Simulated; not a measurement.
Timings for C4H6SSe: HF and r²SCAN

C4H6SSe (SMILES C=CC(=S)[Se]C) has 12 atoms, and is taken here as neutral and with spin multiplicity 1. A run at the r²SCAN-D4/def2-SVP level (136 basis functions) finished in 2.0 s, on 4 threads of an Arm Neoverse V1. Every run below took under ten seconds.

Neighbour distances: C–Se 1.90 to 1.94 Å, C–S 1.64 Å, C–C 1.33 to 1.44 Å, C–H 1.08 to 1.09 Å. Single points, computed with an electronic-structure code. Each one ran with 4 threads of an Arm Neoverse V1.

Method     Basis                     Energy (hartree)  Wall time  Notes
r²SCAN-D4  def2-SVP (136 functions)  −2955.08959       2.0 s      no search from other starts
HF         STO-3G (53 functions)     −2919.76626       0.26 s

No ratio is drawn from the two times, since the runs differ in settings.

The r²SCAN-D4/def2-SVP run was launched with:
    dft run input.yaml --threads 4 --pin off --max-ram 7830MiB --events-out events.jsonl --progress --plain --runs-dir runs

Times are wall-clock times, each measured once on a host shared with other jobs, which makes it rough. The program was a development build of December 2026, and later builds may differ in speed. Unless noted, its times include a search for a lower state from other starts. Results belong to these settings; their convergence is not shown here.
